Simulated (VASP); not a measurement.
# How long does r²SCAN take for RbYSe2?

The system is a periodic cell of composition RbYSe2. A run at the r²SCAN level (4 atoms, 5×5×3 shifted k mesh) took 4.8 min in VASP, with 1 MPI rank on an Intel Xeon.

Cell: 4 atoms, space group P1, edges of 4.143, 4.208 and 8.274 Å, angles of 76.7°, 104.6° and 118.1°, 30.51 Å³ per atom. Single points with forces, stress and fields on a grid, computed with VASP 6.6.1. Settings: a 5×5×3 shifted k mesh; no spin polarisation.

| Method | Basis | Gap (eV) | Pressure (GPa) | Largest force (eV/Å) | Wall time | Hardware |
| --- | --- | --- | --- | --- | --- | --- |
| PBEsol | PAW (Rb_sv, Se, Y_sv), 500 eV | 2.08 | −0.3 | 0.611 | 79 s | 1 MPI rank, AMD EPYC (Zen 5) |
| r²SCAN | PAW (Rb_sv, Se, Y_sv), 550 eV | 2.60 | 1.3 | 0.736 | 4.8 min | 1 MPI rank, Intel Xeon |

No cost ratio is given, since the runs differ in hardware and settings. The forces show that the atoms are well away from equilibrium. The time of r²SCAN includes a first step with PBE, which took 84 s.

Each step of the r²SCAN run was launched with `mpirun -np 1 vasp_std > vasp.out`.

Each time is the wall time of a single run on a host shared with other jobs, which makes it rough. Gaps are read on the k mesh, which can miss the band edges. Results belong to these settings; their convergence is not shown here.
